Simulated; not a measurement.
# How long does r²SCAN take for C3H8LiSi?

C3H8LiSi (SMILES [Li][SiH+]CCC) has 13 atoms, and is taken here with a charge of +1 and with spin multiplicity 1. A run at the r²SCAN-D4/def2-SVP level (109 basis functions) needed 4.2 s, on 2 threads of an Arm Neoverse N1. Every run below took under ten seconds.

Neighbour distances include: Si–C 1.91 Å, Li–Si 2.59 Å, C–C 1.52 to 1.53 Å, Si–H 1.48 Å. Single points, run with an electronic-structure code. Each run used 2 threads of an Arm Neoverse N1.

| Method | Basis | Energy (hartree) | Wall time | Notes |
| --- | --- | --- | --- | --- |
| r²SCAN-D4 | def2-SVP (109 functions) | −415.59282 | 4.2 s | no search from other starts |
| HF | STO-3G (37 functions) | −409.67643 | 0.29 s |  |

No ratio is drawn from the two times, since the runs differ in settings.

The r²SCAN-D4/def2-SVP run was launched with `dft run input.yaml --threads 2 --pin off --max-ram 4350MiB --events-out events.jsonl --progress --plain --runs-dir runs`.

Each time is the wall time of a single run on a host shared with other jobs, which makes it rough. The program was a development build of December 2026, and later builds may differ in speed. Unless noted, its times include a search for a lower state from other starts. The results hold for the settings shown, and need not be converged.
